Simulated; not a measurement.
# Sr6Te6 at 4 levels of theory: results, times and hardware

Sr6Te6 has 12 atoms, and is taken here as neutral and with spin multiplicity 1. A run at the MP2/def2-SVP level (294 basis functions) needed 17 s, on 6 threads of an Intel Xeon at 2.7 GHz, building on an earlier run. Every run below took under a minute.

Neighbour distances: Sr–Te 3.03 Å. Single points, computed with an electronic-structure code. Settings: no search from other starts; core potential; started from an earlier run. Hardware for each run: 6 threads of an Intel Xeon at 2.7 GHz.

| Method | Basis | Energy (hartree) | Correlation energy (hartree) | HOMO–LUMO gap (eV) | Wall time | Notes |
| --- | --- | --- | --- | --- | --- | --- |
| PBE-D4 | def2-SVP (294 functions) | −1792.93821 | – | 1.85 | 7.5 s |  |
| r²SCAN-D4 | def2-TZVP (498 functions) | −1793.82333 | – | 2.46 | 27 s |  |
| PBE0-D4 | def2-SVP (294 functions) | −1793.04353 | – | 3.29 | 18 s |  |
| MP2 | def2-SVP (294 functions) | −1785.97708 | −1.15628 | – | 17 s | 24 frozen orbitals |

No ratio to PBE-D4/def2-SVP is drawn for r²SCAN-D4/def2-TZVP, PBE0-D4/def2-SVP or MP2/def2-SVP, because of different settings or a start from an earlier run.

The MP2/def2-SVP run was launched with `dft run in.yaml --threads 6 --pin off --events-out ev --progress --plain --max-ram 7833MiB`.

Each time is the wall time of a single run on a host shared with other jobs, which makes it rough. The times of the program are those of a development build of December 2026. The results hold for the settings shown, and need not be converged.
